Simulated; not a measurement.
# What HF and r²SCAN cost for C4H5B

C4H5B has 10 atoms, and is taken here as neutral and with spin multiplicity 1. A run at the r²SCAN-D4/def2-SVP level (95 basis functions) finished in 2.4 s, on 2 threads of an Intel Xeon at 2.5 GHz (Skylake/Cascade Lake). Every run below took under ten seconds.

Neighbour distances: C–C 1.20 to 1.42 Å, B–C 1.51 Å, C–H 1.05 to 1.08 Å. No bond of normal length joins C4H3B, H and H, which come within 0.78 Å. Single points, run with an electronic-structure code. Each one ran with 2 threads of an Intel Xeon at 2.5 GHz (Skylake/Cascade Lake).
- r²SCAN-D4 (def2-SVP, 95 functions; no search from other starts): 2.4 s; energy −179.76295 hartree
- HF (STO-3G, 30 functions): 0.35 s; energy −176.55442 hartree

No ratio is drawn from the two times, since the runs differ in settings.

The r²SCAN-D4/def2-SVP run was launched with `dft run input.yaml --threads 2 --pin off --max-ram 4350MiB --events-out events.jsonl --progress --plain --runs-dir runs`.

Times are wall-clock times, each measured once on a host shared with other jobs, which makes it rough. The times of the program are those of a development build of December 2026. Unless noted, its times include a search for a lower state from other starts. Results belong to these settings; their convergence is not shown here.
